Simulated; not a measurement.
# How long does r²SCAN take for Cu3Ga?

The system is a crystal of composition Cu3Ga. A relaxation of cell and atoms at the r²SCAN level (8 atoms, 9×9×10 k mesh) took 8.2 min, on 1 thread of an Arm Neoverse V1. Every run below took under ten minutes.

Starting cell: 8 atoms, space group P6_3/mmc, edges of 5.294, 5.294 and 4.191 Å, angles of 90°, 90° and 120°, 12.71 Å³ per atom. Relaxations of cell and atoms, run with an electronic-structure code. Settings: no spin polarisation. Each run used 1 thread of an Arm Neoverse V1.

| Method | Basis | k mesh | Relaxed volume (Å³/atom) | Gap (eV) | Wall time | Notes |
| --- | --- | --- | --- | --- | --- | --- |
| PBE | PAW, 420 eV | 12×12×10 | 12.66 | none | 8.6 min | also fields on a grid |
| r²SCAN | PAW, 500 eV | 9×9×10 | 12.14 | none | 8.2 min |  |

No cost ratio is given, since the runs differ in settings.

The r²SCAN run was launched with `dft run input.yaml --threads 1 --pin off --max-ram 2560MiB --backend cpu --events-out ev --progress --plain --runs-dir out`.

Times are wall-clock times, each measured once on a shared host, where other jobs can slow it. The times of the program are those of a development build of December 2026. Results belong to these settings; their convergence is not shown here.
